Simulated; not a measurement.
# C4H9FOSi at 3 levels of theory: results, times and hardware

C4H9FOSi (SMILES F[SiH2]OC1CCC1) has 16 atoms, and is taken here as neutral and with spin multiplicity 1. A run at the CCSD(T)/def2-SVP level (147 basis functions) finished in 28 s, on 4 threads of an Arm Neoverse V2. Every run below took under a minute.

Neighbour distances include: Si–F 1.63 Å, Si–O 1.65 Å, C–O 1.41 Å, C–C 1.54 to 1.55 Å. Single points, computed with an electronic-structure code. Each one ran with 4 threads of an Arm Neoverse V2.

| Method | Basis | Energy (hartree) | Correlation energy (hartree) | Wall time | Notes |
| --- | --- | --- | --- | --- | --- |
| MP2 | def2-TZVPP (354 functions) | −621.45814 | −1.28294 | 7.8 s | 11 frozen orbitals |
| CCSD(T) | def2-SVP (147 functions) | −620.78723 | −1.11474 | 28 s | 11 frozen orbitals |

No ratio is drawn from the two times, since the runs differ in settings.

Another geometry was used too. Neighbour distances include: Si–F 1.61 Å, Si–O 1.60 Å, C–O 1.39 Å, C–C 1.54 Å. Single point, run with an electronic-structure code. Settings: def2-SVP (147 functions); no search from other starts. r²SCAN-D4 took 1.6 s on 4 threads of an Arm Neoverse V2. Result: energy −621.91535 hartree.

The CCSD(T)/def2-SVP run was launched with `dft run input.yaml --threads 4 --pin off --max-ram 7830MiB --events-out events.jsonl --progress --plain --runs-dir runs`.

Times are wall-clock times, each measured once on a host shared with other jobs, which makes it rough. The times of the program are those of a development build of December 2026. Unless noted, its times include a search for a lower state from other starts. Results belong to these settings; their convergence is not shown here.
